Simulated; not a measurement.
# Timings for In3P2N: PBE, HSE06 and more

The system is a crystal of composition In3P2N. A run at the HSE06 level (6 atoms, 6×6×2 k mesh) took 2.2 min, on 4 threads of an Arm Neoverse V1. Every run below took under five minutes.

Cell: 6 atoms, space group P3m1, edges of 3.965, 3.965 and 9.782 Å, angles of 90°, 90° and 120°, 22.19 Å³ per atom. Single points with forces and stress, computed with an electronic-structure code. Settings: no spin polarisation.
- PBE (plane waves to 420 eV with PAW; 12×12×4 mesh; also bands on a path and fields on a grid): 17 s on 4 threads of an Arm Neoverse V1; no gap, pressure 2.2 GPa, largest force 0.099 eV/Å
- r²SCAN (plane waves to 500 eV with PAW; 6×6×2 mesh): 8.3 s on 2 threads of an Arm Neoverse V2; no gap, pressure 0.0 GPa, largest force 0.002 eV/Å
- HSE06 (plane waves to 420 eV with PAW; 6×6×2 mesh; also bands on a path and fields on a grid): 2.2 min on 4 threads of an Arm Neoverse V1; no gap, pressure −0.4 GPa, largest force 0.074 eV/Å

No ratio to PBE is drawn for r²SCAN or HSE06, since the runs differ in hardware or settings.

Starting cell: 6 atoms, space group P3m1, edges of 4.003, 4.003 and 9.878 Å, angles of 90°, 90° and 120°, 22.84 Å³ per atom. Relaxation of cell and atoms, run with an electronic-structure code. Further output: fields on a grid. Settings: plane waves to 500 eV with PAW; a 6×6×2 k mesh; no spin polarisation. r²SCAN took 24 s on 4 threads of an Arm Neoverse V1. Result: relaxed volume 22.19 Å³/atom, no gap.

The HSE06 run was launched with `dft run input.yaml --threads 4 --pin off --max-ram 6451MiB --backend cpu --events-out ev --progress --plain --runs-dir out`.

Times are wall-clock times, each measured once on a shared host, where other jobs can slow it. The program was a development build of December 2026, and later builds may differ in speed. The results hold for the settings shown, and need not be converged.
